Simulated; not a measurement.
# The cost of calculations on SiH2OF

SiH2OF has 5 atoms, and is taken here with a charge of +1 and with spin multiplicity 1. A run at the CCSD(T)/def2-TZVPP level (132 basis functions) finished in 9.0 s, on 2 threads of an Arm Neoverse V2. Every run below took under ten seconds.

Neighbour distances: Si–F 1.87 Å, Si–O 1.49 Å, Si–H 1.47 Å, F–H 0.95 Å. Single points, run with an electronic-structure code. Settings: def2-TZVPP (132 functions). Each run used 2 threads of an Arm Neoverse V2.
- PBE-D4: 0.90 s; energy −465.19782 hartree
- r²SCAN-D4: 1.9 s; energy −465.40865 hartree
- B3LYP-D4: 1.1 s; energy −465.53681 hartree
- PBE0-D4: 1.1 s; energy −465.21191 hartree, HOMO–LUMO gap 7.16 eV
- ωB97M-V: 4.0 s; energy −465.44777 hartree
- CCSD(T) (7 frozen orbitals): 9.0 s; energy −464.79468 hartree, correlation energy −0.63508 hartree

On like hardware and at like settings, ωB97M-V took about 2.1 times as long as r²SCAN-D4, and CCSD(T) about 4.7 times.

The CCSD(T) run was launched with `dft run in.yaml --threads 2 --pin off --events-out ev --progress --plain --max-ram 4352MiB`.

Each time is the wall time of a single run on a shared host, where other jobs can slow it. The program was a development build of December 2026, and later builds may differ in speed. Unless noted, its times include a search for a lower state from other starts. Results belong to these settings; their convergence is not shown here.
